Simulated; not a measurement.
# What PBE and RPA@PBE cost for PdN

PdN has 2 atoms, and is taken here as neutral and with spin multiplicity 2. A run at the RPA@PBE/def2-TZVPP level (87 basis functions) took 35 s, on 1 thread of an AMD EPYC 7R13 (Zen 3). Every run below took under five minutes.

Neighbour distances: Pd–N 1.80 Å. Single points, computed with an electronic-structure code. Settings: core potential.

| Method | Basis | Energy (hartree) | Correlation energy (hartree) | Dipole (D) | Wall time | Hardware | Notes |
| --- | --- | --- | --- | --- | --- | --- | --- |
| PBE | def2-TZVPP (87 functions) | −182.51361 | – | – | 23 s | 1 thread, AMD EPYC 7R13 (Zen 3) | unrestricted |
| r²SCAN | def2-TZVPP (87 functions) | −182.56634 | – | 3.13 | 39 s | 1 thread, AMD EPYC 7R13 (Zen 3) | unrestricted; also forces |
| HF | def2-TZVPP (87 functions) | −181.41033 | – | – | 13 s | 1 thread, AMD EPYC 7R13 (Zen 3) | unrestricted |
| B3LYP | def2-TZVPP (87 functions) | −182.59159 | – | – | 21 s | 1 thread, AMD EPYC 7R13 (Zen 3) | unrestricted |
| HSE06 | def2-TZVPP (87 functions) | −182.46610 | – | – | 21 s | 1 thread, AMD EPYC 7R13 (Zen 3) | unrestricted |
| ωB97M-V | def2-TZVPP (87 functions) | −182.43919 | – | 3.53 | 82 s | 1 thread, AMD EPYC 7R13 (Zen 3) | unrestricted; also forces |
| B2PLYP | def2-TZVPP (87 functions) | −182.32308 | – | – | 38 s | 1 thread, AMD EPYC 7R13 (Zen 3) | 5 frozen orbitals; unrestricted |
| B2PLYP | def2-QZVPP (145 functions) | −182.34143 | – | – | 23 s | 1 × NVIDIA H100 + 2 threads, AMD EPYC 7R13 (Zen 3) | 5 frozen orbitals; unrestricted |
| RPA@PBE | def2-TZVPP (87 functions) | −182.12971 | −0.79093 | – | 35 s | 1 thread, AMD EPYC 7R13 (Zen 3) | 5 frozen orbitals; unrestricted |
| CCSD(T) | def2-SVP (45 functions) | −181.66357 | −0.44214 | – | 2.7 s | 1 thread, AMD EPYC | 5 frozen orbitals; restricted open-shell; no search from other starts |

No ratio to PBE/def2-TZVPP is drawn for the higher levels, because of different hardware or settings or searches for a lower state. ⟨S²⟩ of the unrestricted determinant reaches 1.88, against 0.75 for a pure spin state. The T1 diagnostic reaches 0.084, so coupled cluster is less dependable here than usual.

The RPA@PBE/def2-TZVPP run was launched with `dft run in.yaml --threads 1 --pin off --events-out ev --progress --plain --max-ram 4096MiB --backend cpu`.

Times are wall-clock times, each measured once on a host shared with other jobs, which makes it rough. Other jobs may have used the GPU too. The times of the program are those of a development build of December 2026. Unless noted, its times include a search for a lower state from other starts. The results hold for the settings shown, and need not be converged.
